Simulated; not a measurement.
# Timings for GeSi2HF: HF and r²SCAN

GeSi2HF (SMILES F[SiH]=[Ge]=[Si]) has 5 atoms, and is taken here as neutral and with spin multiplicity 1. A run at the r²SCAN-D4/def2-SVP level (87 basis functions) took 1.5 s, on 2 threads of an Intel Xeon Platinum 8375C (Ice Lake).

Neighbour distances: Ge–Si 2.25 to 2.32 Å, Si–F 1.63 Å, Si–H 1.48 Å. Single points, computed with an electronic-structure code. Hardware for each run: 2 threads of an Intel Xeon Platinum 8375C (Ice Lake).

| Method | Basis | Energy (hartree) | HOMO–LUMO gap (eV) | Wall time | Notes |
| --- | --- | --- | --- | --- | --- |
| r²SCAN-D4 | def2-SVP (87 functions) | −2755.78045 | 1.57 | 1.5 s | no search from other starts |
| HF | STO-3G (42 functions) | −2721.40973 | – | 0.46 s |  |

No cost ratio is given, since the runs differ in settings.

The r²SCAN-D4/def2-SVP run was launched with `dft run input.yaml --threads 2 --pin off --max-ram 4350MiB --events-out events.jsonl --progress --plain --runs-dir runs`.

Times are wall-clock times, each measured once on a host shared with other jobs, which makes it rough. The times of the program are those of a development build of December 2026. Unless noted, its times include a search for a lower state from other starts. Results belong to these settings; their convergence is not shown here.
